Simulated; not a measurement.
# Timings for Si3H11: PBE, PBE0 and more

Si3H11 has 14 atoms, and is taken here with a charge of +1 and with spin multiplicity 1. A geometry optimisation at the PBE0-D4/def2-TZVPP level (280 basis functions) took 1.8 min, on 4 threads of an AMD EPYC 9R14 (Zen 4). Every run below took under five minutes.

Neighbour distances at the start: Si–H 1.49 to 1.64 Å. No bond of normal length joins Si2H7 and SiH4, which come within 2.68 Å. Geometry optimisations, run with an electronic-structure code.
- PBE-D4 (def2-SVP, 109 functions): 65 s on 4 threads of an Arm Neoverse N1; energy −873.98235 hartree
- HF (6-31G*, 79 functions): 18 s on 4 threads of an Arm Neoverse N1; energy −872.83036 hartree
- PBE0-D4 (def2-TZVPP, 280 functions): 1.8 min on 4 threads of an AMD EPYC 9R14 (Zen 4); energy −874.39587 hartree

No ratio to PBE-D4/def2-SVP is drawn for PBE0-D4/def2-TZVPP, since the runs differ in hardware and settings.

The PBE0-D4/def2-TZVPP run was launched with `dft run input.yaml --threads 4 --pin off --max-ram 10240MiB --backend cpu --events-out ev --progress --plain --runs-dir out`.

Each time is the wall time of a single run on a shared host, where other jobs can slow it. The program was a development build of December 2026, and later builds may differ in speed. Unless noted, its times include a search for a lower state from other starts. Results belong to these settings; their convergence is not shown here.
